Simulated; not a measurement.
# What PBE and PBE0 cost for C18H15F6SbTe

C18H15F6SbTe has 41 atoms, and is taken here with a charge of +1 and with spin multiplicity 2. A run at the PBE0-D4/def2-TZVP level (934 basis functions) finished in 52 s, on one NVIDIA H100 GPU and 2 threads of an AMD EPYC 7R13 (Zen 3). Every run below took under a minute.

Neighbour distances: Sb–F 1.93 to 2.01 Å, C–Te 2.14 to 2.16 Å, C–C 1.40 to 1.41 Å, C–H 1.10 Å. No bond of normal length joins SbF6 and C18H15Te, which come within 2.23 Å. Single points, run with an electronic-structure code. Settings: def2-TZVP (934 functions); unrestricted; no search from other starts; density fitting; core potential. Each one ran with one NVIDIA H100 GPU and 2 threads of an AMD EPYC 7R13 (Zen 3).

| Method | Energy (hartree) | Wall time | Notes |
| --- | --- | --- | --- |
| LDA | −1791.67966 | 33 s | started from an earlier run |
| PBE-D4 | −1801.19652 | 35 s | started from an earlier run |
| PBE0-D4 | −1801.23275 | 52 s |  |

No ratio to PBE-D4 is drawn for PBE0-D4, since the runs differ in settings.

The PBE0-D4 run was launched with `dft run in.yaml --threads 2 --pin off --events-out ev --progress --plain --max-ram 32768MiB --backend cuda --devices 0, --max-vram 18GiB`.

Each time is the wall time of a single run on a host shared with other jobs, which makes it rough. Other jobs may have used the GPU too. The times of the program are those of a development build of December 2026. Results belong to these settings; their convergence is not shown here.
